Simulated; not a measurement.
# How long does CAM-B3LYP take for C2HFO2?

C2HFO2 has 6 atoms, and is taken here with a charge of +1 and with spin multiplicity 2. A run at the CAM-B3LYP-D4/x2c-TZVPPall level (169 basis functions) needed 5.5 s, on 2 threads of an Arm Neoverse V1.

Neighbour distances: C–F 1.34 Å, C–O 1.16 to 1.34 Å, C–C 1.31 Å, O–H 0.97 Å. Single point, computed with an electronic-structure code. Settings: x2c-TZVPPall (169 functions); unrestricted. CAM-B3LYP-D4 took 5.5 s on 2 threads of an Arm Neoverse V1. Result: energy −326.94466 hartree.

Another geometry was used too. Neighbour distances: C–F 1.65 Å, C–O 1.14 to 1.49 Å, C–C 1.20 Å, O–H 0.96 Å. The geometry need not be a minimum. Single point with forces, run with an electronic-structure code. Settings: 6-31G (47 functions); unrestricted. r²SCAN-D3(BJ) took 1.4 s on 2 threads of an Arm Neoverse V1. Result: energy −326.27870 hartree.

The CAM-B3LYP-D4/x2c-TZVPPall run was launched with `dft run in.yaml --threads 2 --pin off --events-out ev --progress --plain --max-ram 4352MiB`.

Times are wall-clock times, each measured once on a host shared with other jobs, which makes it rough. The times of the program are those of a development build of December 2026. Unless noted, its times include a search for a lower state from other starts. Results belong to these settings; their convergence is not shown here.
